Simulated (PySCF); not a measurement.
# Timings for C7H13B: mPW1PW91 and PBE0

C7H13B (SMILES C=CC1CBCCC1) has 21 atoms, and is taken here as neutral and with spin multiplicity 1. An NMR calculation at the PBE0/pcSseg-1 level (201 basis functions) needed 1.7 min in PySCF, on 1 thread of an Intel Xeon at 2.5 GHz.

Neighbour distances: C–C 1.33 to 1.54 Å, B–C 1.56 Å, C–H 1.09 to 1.11 Å, B–H 1.21 Å. NMR calculations, run with PySCF 2.14.0 (with in-house routines). Settings: pcSseg-1 (201 functions); density fitting. Each one ran with 1 thread of an Intel Xeon at 2.5 GHz.

| Method | Mean C shielding (ppm) | Mean H shielding (ppm) | HOMO–LUMO gap (eV) | Wall time | Notes |
| --- | --- | --- | --- | --- | --- |
| PBE0 | 122.2 | 28.34 | 6.55 | 1.7 min | also field gradients |
| mPW1PW91 | 121.5 | 28.41 | 6.58 | 83 s |  |

No cost ratio is given, since the runs differ in settings.

Each time is the wall time of a single run on a shared host, where other jobs can slow it. The results hold for the settings shown, and need not be converged.
